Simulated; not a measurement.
The cost of calculations on SnSi2NH7O

SnSi2NH7O (SMILES [SiH3]N[SiH2][O][SnH]) has 12 atoms, and is taken here as neutral and with spin multiplicity 1. A run at the r²SCAN-D4/def2-SVP level (125 basis functions) needed 3.3 s, on 2 threads of an Arm Neoverse V1. Every run below took under ten seconds.

Neighbour distances include: Sn–O 2.06 Å, Si–O 1.61 Å, Si–N 1.71 to 1.75 Å, Sn–H 1.91 Å. Single points, run with an electronic-structure code. Each one ran with 2 threads of an Arm Neoverse V1.

Method     Basis                     Energy (hartree)  HOMO–LUMO gap (eV)  Wall time  Notes
r²SCAN-D4  def2-SVP (125 functions)  −927.22093        2.73                3.3 s      no search from other starts; core potential
HF         STO-3G (62 functions)     −6666.16308       –                   0.74 s

No ratio is drawn from the two times, since the runs differ in settings.

The r²SCAN-D4/def2-SVP run was launched with:
    dft run input.yaml --threads 2 --pin off --max-ram 5220MiB --events-out events.jsonl --progress --plain --runs-dir runs

Times are wall-clock times, each measured once on a host shared with other jobs, which makes it rough. The times of the program are those of a development build of December 2026. Unless noted, its times include a search for a lower state from other starts. The results hold for the settings shown, and need not be converged.
